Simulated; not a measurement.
# CH4BLi: results and run times by method

CH4BLi has 7 atoms, and is taken here as neutral and with spin multiplicity 1. A run at the CCSD(T)/def2-TZVPP level (137 basis functions) finished in 8.5 s, on 2 threads of an Intel Xeon Platinum 8488C (Sapphire Rapids). Every run below took under ten seconds.

Neighbour distances include: B–C 1.45 Å, Li–C 1.97 Å, Li–B 2.04 Å, C–H 1.08 to 1.10 Å. Single points, computed with an electronic-structure code. Settings: def2-TZVPP (137 functions). Each one ran with 2 threads of an Intel Xeon Platinum 8488C (Sapphire Rapids).
- PBE-D4: 1.1 s; energy −72.76829 hartree
- r²SCAN-D4: 1.5 s; energy −72.84529 hartree
- B3LYP-D4: 1.4 s; energy −72.91988 hartree
- PBE0-D4: 1.0 s; energy −72.78698 hartree, HOMO–LUMO gap 4.77 eV
- ωB97M-V: 3.6 s; energy −72.84242 hartree
- CCSD(T) (2 frozen orbitals): 8.5 s; energy −72.71708 hartree, correlation energy −0.38332 hartree

With matching settings and hardware, r²SCAN-D4 took about 1.4 times as long as PBE-D4, ωB97M-V about 3.4 times and CCSD(T) about 8.1 times.

The CCSD(T) run was launched with `dft run in.yaml --threads 2 --pin off --events-out ev --progress --plain --max-ram 4352MiB`.

Each time is the wall time of a single run on a host shared with other jobs, which makes it rough. The times of the program are those of a development build of December 2026. Unless noted, its times include a search for a lower state from other starts. Results belong to these settings; their convergence is not shown here.
